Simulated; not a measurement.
# Na3IrN6O12 at 2 levels of theory: results, times and hardware

The system is a periodic cell of composition Na3IrN6O12. A run at the r²SCAN level (22 atoms, 4×4×4 k mesh) finished in 40 s, on 1 thread of an Intel Xeon Platinum 8488C (Sapphire Rapids). Every run below took under five minutes.

Cell: 22 atoms, space group R-3m, edges of 6.748 Å, angles of 72.4°, 12.34 Å³ per atom. Single points with forces, stress, populations, fields on a grid and field gradients, computed with an electronic-structure code. Settings: a 4×4×4 k mesh. Each one ran with 1 thread of an Intel Xeon Platinum 8488C (Sapphire Rapids).

| Method | Basis | Gap (eV) | Pressure (GPa) | Largest force (eV/Å) | Wall time | Notes |
| --- | --- | --- | --- | --- | --- | --- |
| PBE+SOC | fully relativistic PAW, 420 eV | 2.55 | 1.9 | 0.019 | 3.3 min | noncollinear spin |
| r²SCAN | PAW, 500 eV | 2.97 | −2.3 | 0.595 | 40 s | no spin polarisation |

No cost ratio is given, since the runs differ in settings.

The r²SCAN run was launched with `dft run input.yaml --threads 1 --pin off --max-ram 3072MiB --backend cpu --events-out ev --progress --plain --runs-dir out`.

Times are wall-clock times, each measured once on a shared host, where other jobs can slow it. The times of the program are those of a development build of December 2026. With spin, its times can include a search for a lower state. Gaps are read on the k mesh, which can miss the band edges. Results belong to these settings; their convergence is not shown here.
